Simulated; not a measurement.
# MgAlHF: results and run times by method

MgAlHF has 4 atoms, and is taken here as neutral and with spin multiplicity 2. A run at the CCSD(T)/def2-TZVPP level (119 basis functions) took 15 s, on 2 threads of an Intel Xeon Platinum 8488C (Sapphire Rapids).

Neighbour distances: Mg–Al 2.83 Å, Mg–F 1.76 Å, Al–H 1.88 Å, Mg–H 1.88 Å. Single points, computed with an electronic-structure code. Settings: def2-TZVPP (119 functions); unrestricted. Each run used 2 threads of an Intel Xeon Platinum 8488C (Sapphire Rapids).

| Method | Energy (hartree) | Correlation energy (hartree) | Wall time | Notes |
| --- | --- | --- | --- | --- |
| PBE-D4 | −542.66230 | – | 3.0 s |  |
| r²SCAN-D4 | −542.91812 | – | 7.0 s |  |
| B3LYP-D4 | −543.06536 | – | 2.1 s |  |
| PBE0-D4 | −542.69942 | – | 2.5 s |  |
| ωB97M-V | −542.95516 | – | 6.5 s |  |
| CCSD(T) | −542.16551 | −0.54574 | 15 s | 7 frozen orbitals |

No ratio to PBE-D4 is drawn for the higher levels, because of different settings or searches for a lower state.

The CCSD(T) run was launched with `dft run in.yaml --threads 2 --pin off --events-out ev --progress --plain --max-ram 4352MiB`.

Times are wall-clock times, each measured once on a host shared with other jobs, which makes it rough. The times of the program are those of a development build of December 2026. Unless noted, its times include a search for a lower state from other starts. Results belong to these settings; their convergence is not shown here.
